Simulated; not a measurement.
# GaSiH4SeF: results and run times by method

GaSiH4SeF has 8 atoms, and is taken here as neutral and with spin multiplicity 1. A geometry optimisation at the r²SCAN-D4/def2-SVP level (116 basis functions) needed 2.2 min, on 1 thread of an Arm Neoverse V2. Every run below took under five minutes.

Neighbour distances at the start include: Ga–Se 2.97 Å, Si–Se 2.38 Å, Ga–Si 2.37 Å, Si–F 1.64 Å. Geometry optimisations, run with an electronic-structure code. Settings: def2-SVP (116 functions). Hardware for each run: 1 thread of an Arm Neoverse V2.

| Method | Energy (hartree) | Dipole (D) | Wall time |
| --- | --- | --- | --- |
| PBE-D4 | −4716.60731 | 0.30 | 46 s |
| r²SCAN-D4 | −4717.42585 | 0.61 | 2.2 min |

No cost ratio is given, because of possibly different numbers of steps.

The r²SCAN-D4 run was launched with `dft run input.yaml --threads 1 --pin off --max-ram 2560MiB --backend cpu --events-out ev --progress --plain --runs-dir out`.

Each time is the wall time of a single run on a host shared with other jobs, which makes it rough. The times of the program are those of a development build of December 2026. Unless noted, its times include a search for a lower state from other starts. The results hold for the settings shown, and need not be converged.
